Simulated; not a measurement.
# BGeNH6 at 3 levels of theory: results, times and hardware

BGeNH6 (SMILES [BH2][GeH2][NH2]) has 9 atoms, and is taken here as neutral and with spin multiplicity 1. A geometry optimisation at the B3LYP/def2-SVP level (90 basis functions) needed 76 s, on 1 thread of an Intel Xeon at 2.5 GHz (Skylake/Cascade Lake). Every run below took under five minutes.

Neighbour distances include: Ge–N 1.83 Å, B–Ge 2.00 Å, Ge–H 1.51 to 1.53 Å, N–H 1.01 Å. Single points, computed with an electronic-structure code. Each run used 2 threads of an Intel Xeon 6975P-C (Granite Rapids).

| Method | Basis | Energy (hartree) | Wall time | Notes |
| --- | --- | --- | --- | --- |
| r²SCAN-D4 | def2-SVP (90 functions) | −2159.78392 | 0.74 s | no search from other starts |
| HF | STO-3G (34 functions) | −2133.34443 | 0.12 s |  |

No cost ratio is given, since the runs differ in settings.

Neighbour distances at the start include: Ge–N 1.83 Å, B–Ge 2.00 Å, Ge–H 1.51 to 1.53 Å, N–H 1.01 Å. Geometry optimisation, computed with an electronic-structure code. Settings: def2-SVP (90 functions). B3LYP took 76 s on 1 thread of an Intel Xeon at 2.5 GHz (Skylake/Cascade Lake). Result: energy −2159.90187 hartree, dipole 0.97 D.

The B3LYP/def2-SVP run was launched with `dft run input.yaml --threads 1 --pin off --max-ram 2048MiB --backend cpu --events-out ev --progress --plain --runs-dir out`.

Each time is the wall time of a single run on a shared host, where other jobs can slow it. The times of the program are those of a development build of December 2026. Unless noted, its times include a search for a lower state from other starts. Results belong to these settings; their convergence is not shown here.
